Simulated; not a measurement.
The cost of calculations on AlSiNH3

AlSiNH3 (SMILES [Al][NH+]=[SiH2]) has 6 atoms, and is taken here with a charge of +1 and with spin multiplicity 3, which need not be its ground state. A run at the PBE0/def2-TZVPD level (150 basis functions) needed 2.3 min, on 1 thread of an AMD EPYC (Zen 3).

Neighbour distances: Si–N 1.65 Å, Al–N 2.00 Å, Si–H 1.48 Å, N–H 1.03 Å. Single point, computed with an electronic-structure code. Settings: def2-TZVPD (150 functions); unrestricted. PBE0 took 2.3 min on 1 thread of an AMD EPYC (Zen 3). Result: energy −587.86314 hartree.

Another geometry was used too. Neighbour distances: Si–N 1.68 Å, Al–N 1.91 Å, Si–H 1.45 Å, N–H 1.03 Å. Single point, computed with an electronic-structure code. Settings: def2-SVP (65 functions); unrestricted; no search from other starts. r²SCAN-D4 took 9.0 s on 1 thread of an AMD EPYC (Zen 3). Result: energy −587.84439 hartree.

The PBE0/def2-TZVPD run was launched with:
    dft run input.yaml --threads 1 --pin off --max-ram 2610MiB --events-out events.jsonl --progress --plain --runs-dir runs

Each time is the wall time of a single run on a shared host, where other jobs can slow it. The program was a development build of December 2026, and later builds may differ in speed. Unless noted, its times include a search for a lower state from other starts. Results belong to these settings; their convergence is not shown here.
